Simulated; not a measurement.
# Timings for C2H4I: PBE, CCSD(T) and more

C2H4I has 7 atoms, and is taken here with a charge of +1 and with spin multiplicity 1. A run at the CCSD(T)/def2-TZVPP level (168 basis functions) needed 74 s, on 2 threads of an Arm Neoverse V2. Every run below took under five minutes.

Neighbour distances: C–I 2.02 to 2.19 Å, I–H 1.70 Å, C–H 1.09 Å. Single points, computed with an electronic-structure code. Settings: def2-TZVPP (168 functions); core potential. Each run used 2 threads of an Arm Neoverse V2.

| Method | Energy (hartree) | Correlation energy (hartree) | HOMO–LUMO gap (eV) | Wall time | Notes |
| --- | --- | --- | --- | --- | --- |
| PBE-D4 | −375.63397 | – | – | 2.1 s |  |
| r²SCAN-D4 | −375.80636 | – | – | 4.4 s |  |
| B3LYP-D4 | −375.84606 | – | – | 3.3 s |  |
| PBE0-D4 | −375.65170 | – | 2.43 | 3.3 s |  |
| ωB97M-V | −375.66607 | – | – | 21 s |  |
| CCSD(T) | −374.99995 | −0.86057 | – | 74 s | 6 frozen orbitals |

At the same numerical settings on the same kind of machine, r²SCAN-D4 took about 2.1 times as long as PBE-D4, ωB97M-V about 9.5 times and CCSD(T) about 34 times.

The CCSD(T) run was launched with `dft run in.yaml --threads 2 --pin off --events-out ev --progress --plain --max-ram 4352MiB`.

Times are wall-clock times, each measured once on a host shared with other jobs, which makes it rough. The times of the program are those of a development build of December 2026. Unless noted, its times include a search for a lower state from other starts. Results belong to these settings; their convergence is not shown here.
